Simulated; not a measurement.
# Timings for CH8BClSi2: PBE, CCSD(T) and more

CH8BClSi2 (SMILES CB[SiH2][SiH2]Cl) has 13 atoms, and is taken here as neutral and with spin multiplicity 1. A run at the CCSD(T)/def2-TZVPP level (300 basis functions) finished in 4.2 min, on 4 threads of an Arm Neoverse V1. Every run below took under five minutes.

Neighbour distances include: Si–Cl 2.07 Å, Si–Si 2.35 Å, B–Si 2.01 Å, B–C 1.55 Å. Single points, computed with an electronic-structure code. Each one ran with 4 threads of an Arm Neoverse V1.

| Method | Basis | Energy (hartree) | Correlation energy (hartree) | HOMO–LUMO gap (eV) | Dipole (D) | Wall time | Notes |
| --- | --- | --- | --- | --- | --- | --- | --- |
| PBE-D4 | def2-TZVPP (300 functions) | −1106.44635 | – | 3.62 | 1.00 | 3.5 s | also forces |
| r²SCAN-D4 | def2-TZVPP (300 functions) | −1106.91026 | – | 4.14 | 1.08 | 6.5 s | also forces |
| PBE0-D4 | def2-TZVPP (300 functions) | −1106.56097 | – | 5.65 | – | 4.7 s |  |
| ωB97M-V | def2-TZVPP (300 functions) | −1106.91591 | – | 9.57 | 1.21 | 17 s | also forces |
| ωB97X-V | def2-TZVPP (300 functions) | −1106.86247 | – | 10.03 | – | 12 s |  |
| B2PLYP | def2-TZVPP (300 functions) | −1106.59026 | – | – | – | 8.0 s | 17 frozen orbitals |
| MP2 | def2-QZVPP (564 functions) | −1105.46739 | −0.76926 | – | – | 32 s | 17 frozen orbitals |
| CCSD(T) | def2-TZVPP (300 functions) | −1105.48838 | −0.82379 | – | – | 4.2 min | 17 frozen orbitals |

With matching settings and hardware, r²SCAN-D4/def2-TZVPP took about 1.9 times as long as PBE-D4/def2-TZVPP, and ωB97M-V/def2-TZVPP about 4.9 times. No ratio to PBE-D4/def2-TZVPP is drawn for the other higher levels, since the runs differ in settings.

The CCSD(T)/def2-TZVPP run was launched with `dft run in.yaml --threads 4 --pin off --events-out ev --progress --plain --max-ram 10444MiB`.

Each time is the wall time of a single run on a shared host, where other jobs can slow it. The times of the program are those of a development build of December 2026. Unless noted, its times include a search for a lower state from other starts. The results hold for the settings shown, and need not be converged.
